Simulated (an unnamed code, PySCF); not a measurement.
# Timings for HS2: PBE, CCSD(T) and more

HS2 (SMILES [S-]S) has 3 atoms, and is taken here with a charge of −1 and with spin multiplicity 1. A run at the CCSD(T)/def2-TZVPPD level (119 basis functions) needed 65 s in the unnamed code, on 2 threads of an Intel Xeon at 2.5 GHz.

Neighbour distances: S–S 2.11 Å, S–H 1.36 Å. Single points, computed with PySCF 2.14.0 (with in-house routines). Settings: ma-def2-TZVP (88 functions). Each one ran with 1 thread of an Arm Neoverse V2.

| Method | Energy (hartree) | Correlation energy (hartree) | HOMO–LUMO gap (eV) | Notes |
| --- | --- | --- | --- | --- |
| HF | −795.69193 | – | 7.46 | density fitting |
| PBE0-D3(BJ) | −796.77821 | – | 3.56 | density fitting |
| MP2 | −796.04357 | −0.35160 | – | 10 frozen orbitals |
| CCSD(T) | −796.09542 | −0.40345 | – | 10 frozen orbitals |

No ratio to HF is drawn for PBE0-D3(BJ), MP2 or CCSD(T), because of different settings or a very short run. The highest filled level lies above zero in at least one run, where the extra charge is then held only by the finite basis. MP2 gives 87 % of the correlation energy of CCSD(T).

Another geometry was used too. Neighbour distances: S–S 2.02 Å, S–H 1.35 Å. The geometry need not be a minimum. Single points with forces, computed with the unnamed code. Settings: def2-TZVPPD (119 functions). Hardware for each run: 2 threads of an Intel Xeon at 2.5 GHz.

| Method | Energy (hartree) | Correlation energy (hartree) | HOMO–LUMO gap (eV) | Wall time | Notes |
| --- | --- | --- | --- | --- | --- |
| PBE-D4 | −796.71902 | – | – | 2.8 s |  |
| r²SCAN-D4 | −797.00030 | – | – | 5.5 s |  |
| PBE0-D4 | −796.77967 | – | 3.28 | 4.3 s |  |
| CCSD(T) | −796.10758 | −0.41525 | – | 65 s | 10 frozen orbitals |

On like hardware and at like settings, r²SCAN-D4 took about 2.0 times as long as PBE-D4, PBE0-D4 about 1.5 times and CCSD(T) about 23 times. The highest filled level lies above zero in at least one run, where the extra charge is then held only by the finite basis.

The CCSD(T)/def2-TZVPPD run was launched with `dft run in.yaml --threads 2 --pin off --events-out ev --progress --plain --max-ram 3481MiB`.

Each time is the wall time of a single run on a shared host, where other jobs can slow it. The unnamed code was a development build of December 2026, and later builds may differ in speed. Unless noted, its times include a search for a lower state from other starts. Results belong to these settings; their convergence is not shown here.
